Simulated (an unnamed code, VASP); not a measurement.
# Timings for WAg2O4: r²SCAN

The system is a crystal of composition WAg2O4. A relaxation of cell and atoms at the r²SCAN+rVV10 level (7 atoms, 8×8×8 k mesh) needed 78 s in the unnamed code, on 4 threads of an Arm Neoverse V2.

Starting cell: 7 atoms, space group R-3m, edges of 8.498 Å, angles of 24.5°, 13.25 Å³ per atom. Relaxation of cell and atoms, run with the unnamed code. Settings: plane waves to 500 eV with PAW; an 8×8×8 k mesh; no spin polarisation. r²SCAN+rVV10 took 78 s on 4 threads of an Arm Neoverse V2. Result: relaxed volume 13.35 Å³/atom, no gap.

The cell is the same as at the start above. Single point with forces, stress and fields on a grid, computed with VASP 6.6.1. Settings: plane waves to 600 eV with PAW (Ag, O, W_sv); an 8×8×8 k mesh; no spin polarisation; PBEsol. Result: no gap, pressure 0.7 GPa, largest force 0.196 eV/Å.

The r²SCAN+rVV10 run was launched with `dft run input.yaml --threads 4 --pin off --max-ram 4608MiB --backend cpu --events-out ev --progress --plain --runs-dir out`.

Times are wall-clock times, each measured once on a shared host, where other jobs can slow it. The times of the unnamed code are those of a development build of December 2026. Results belong to these settings; their convergence is not shown here.
